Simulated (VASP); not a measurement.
# The cost of calculations on Zn16Sn7O32

The system is a supercell of composition Zn16Sn7O32 with a charge of −4 per cell. A run at the HSE06 level (55 atoms, 1×1×1 k mesh) finished in 11 min in VASP, on one NVIDIA H100 GPU and 4 MPI ranks on an AMD EPYC 7R13 (Zen 3).

Cell: 55 atoms, edges of 8.654, 8.654 and 8.672 Å, angles of 90°, 90° and 87.7°, 11.80 Å³ per atom. Single points with forces and stress, run with VASP 6.6.1. Settings: plane waves to 520 eV with PAW (O, Sn_d, Zn); a 1×1×1 k mesh; no spin polarisation.
- PBEsol (also fields on a grid): 4.6 min with 1 MPI rank on an AMD EPYC (Zen 5); largest force 0.056 eV/Å
- HSE06 (PRECFOCK = Fast): 11 min on one NVIDIA H100 GPU and 4 MPI ranks on an AMD EPYC 7R13 (Zen 3); largest force 0.428 eV/Å

No ratio is drawn from the two times, since the runs differ in hardware and settings. The time of HSE06 includes a first step with PBE, which took 2.8 min. A busy host probably lengthened the run of HSE06.

Each step of the HSE06 run was launched with `mpirun -np 4 vasp_gam > vasp.out`.

Times are wall-clock times, each measured once on a shared host, where other jobs can slow it. Other jobs may have used the GPU too. The 1×1×1 mesh is coarse, and a denser one would cost more. The results hold for the settings shown, and need not be converged.
